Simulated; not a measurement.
What HF and r²SCAN cost for C5H8GeSi

C5H8GeSi (SMILES C#C[CH2][GeH2][C]#C[SiH3]) has 15 atoms, and is taken here as neutral and with spin multiplicity 1. A run at the r²SCAN-D4/def2-SVP level (160 basis functions) finished in 2.3 s, on 4 threads of an Arm Neoverse V1. Every run below took under ten seconds.

Neighbour distances include: Ge–C 1.90 to 1.99 Å, Si–C 1.85 Å, C–C 1.20 to 1.44 Å, Ge–H 1.50 to 1.51 Å. Single points, run with an electronic-structure code. Each one ran with 4 threads of an Arm Neoverse V1.

Method     Basis                     Energy (hartree)  Wall time  Notes
r²SCAN-D4  def2-SVP (160 functions)  −2561.05478       2.3 s      no search from other starts
HF         STO-3G (60 functions)     −2528.93496       0.30 s

No cost ratio is given, since the runs differ in settings.

The r²SCAN-D4/def2-SVP run was launched with:
    dft run input.yaml --threads 4 --pin off --max-ram 7830MiB --events-out events.jsonl --progress --plain --runs-dir runs

Each time is the wall time of a single run on a host shared with other jobs, which makes it rough. The program was a development build of December 2026, and later builds may differ in speed. Unless noted, its times include a search for a lower state from other starts. The results hold for the settings shown, and need not be converged.
